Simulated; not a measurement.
# What PBE and PBE0 cost for TiAl9

TiAl9 has 10 atoms, and is taken here with a charge of +1 and with spin multiplicity 3, which need not be its ground state. A run at the PBE0-D4/def2-TZVP level (378 basis functions) finished in 2.9 min, on 4 threads of an Arm Neoverse V1. Every run below took under five minutes.

Neighbour distances: Ti–Al 2.59 to 2.85 Å, Al–Al 2.54 to 2.97 Å. Single points, computed with an electronic-structure code. Settings: def2-TZVP (378 functions); unrestricted; no search from other starts. Hardware for each run: 4 threads of an Arm Neoverse V1.

| Method | Energy (hartree) | Wall time | Notes |
| --- | --- | --- | --- |
| PBE-D4 | −3029.88493 | 40 s | started from an earlier run |
| r²SCAN-D4 | −3030.99212 | 4.1 min | started from an earlier run |
| PBE0-D4 | −3030.04513 | 2.9 min |  |

No ratio to PBE-D4 is drawn for r²SCAN-D4 or PBE0-D4, because of different settings or a start from an earlier run. ⟨S²⟩ of the unrestricted determinant reaches 2.46, against 2.00 for a pure spin state.

The PBE0-D4 run was launched with `dft run in.yaml --threads 4 --pin off --events-out ev --progress --plain --max-ram 6963MiB`.

Each time is the wall time of a single run on a shared host, where other jobs can slow it. The program was a development build of December 2026, and later builds may differ in speed. The results hold for the settings shown, and need not be converged.
